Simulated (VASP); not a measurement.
# What PBE and r²SCAN cost for CeIn

The system is a crystal of composition CeIn. A run at the r²SCAN+U level (2 atoms, 7×7×7 k mesh) finished in 46 min in VASP, with 1 MPI rank on an AMD EPYC (Zen 3).

Cell: 2 atoms, space group Fm-3m, edges of 4.378 Å, angles of 60°, 29.67 Å³ per atom. Single point, computed with VASP 6.6.1. Settings: plane waves to 800 eV with PAW (Ce, In_d); a 7×7×7 k mesh; no spin polarisation; symmetry off. r²SCAN+U (U = 5.2 eV on Ce) took 46 min with 1 MPI rank on an AMD EPYC (Zen 3). Result: no gap, pressure 3.5 GPa.

The time of r²SCAN+U includes a first step with PBE, which took 10 min.

Another cell: 2 atoms, space group Fm-3m, edges of 4.428 Å, angles of 60°, 30.70 Å³ per atom. Single point, computed with VASP 6.6.1. Settings: plane waves to 500 eV with PAW (Ce, In_d); a 7×7×7 k mesh; no spin polarisation. PBE took 36 s with 1 MPI rank on an AMD EPYC (Zen 3). Result: no gap, pressure 3.9 GPa.

Each step of the r²SCAN+U run was launched with `mpirun -np 1 vasp_std > vasp.out`.

Times are wall-clock times, each measured once on a host shared with other jobs, which makes it rough. Results belong to these settings; their convergence is not shown here.
